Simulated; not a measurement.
Timings for Li16: LDA, CCSD(T) and more

Li16 has 16 atoms, and is taken here with a charge of +1 and with spin multiplicity 2. A run at the CCSD(T)/def2-SVP level (144 basis functions) finished in 9.9 min, on 4 threads of an Arm Neoverse V1, building on an earlier run.

Neighbour distances: Li–Li 2.63 to 3.20 Å. Single points, computed with an electronic-structure code. Settings: unrestricted; no search from other starts. Each run used 4 threads of an Arm Neoverse V1.

Method   Basis                      Energy (hartree)  Correlation energy (hartree)  Wall time  Notes
LDA      def2-TZVP (224 functions)  −118.05346        –                             3.7 s      started from an earlier run
revPBE   def2-TZVP (224 functions)  −120.23279        –                             10 s       started from an earlier run
r²SCAN   def2-TZVP (224 functions)  −120.13812        –                             54 s       started from an earlier run
HF       STO-3G (80 functions)      −117.34390        –                             1.2 s
LC-ωPBE  def2-TZVP (224 functions)  −119.97650        –                             47 s       started from an earlier run
PBE0     def2-TZVP (224 functions)  −119.93428        –                             29 s       started from an earlier run
MP2      def2-TZVP (224 functions)  −119.72433        −0.66636                      12 s       no frozen orbitals; started from an earlier run
CCSD(T)  def2-SVP (144 functions)   −119.27928        −0.32784                      9.9 min    no frozen orbitals; started from an earlier run

No ratio to LDA/def2-TZVP is drawn for the higher levels, because of different settings or a start from an earlier run. ⟨S²⟩ of the unrestricted determinant reaches 3.14, against 0.75 for a pure spin state. The T1 diagnostic reaches 0.081, so coupled cluster is less dependable here than usual.

The CCSD(T)/def2-SVP run was launched with:
    dft run in.yaml --threads 4 --pin off --events-out ev --progress --plain --max-ram 4787MiB

Times are wall-clock times, each measured once on a shared host, where other jobs can slow it. The times of the program are those of a development build of December 2026. Results belong to these settings; their convergence is not shown here.
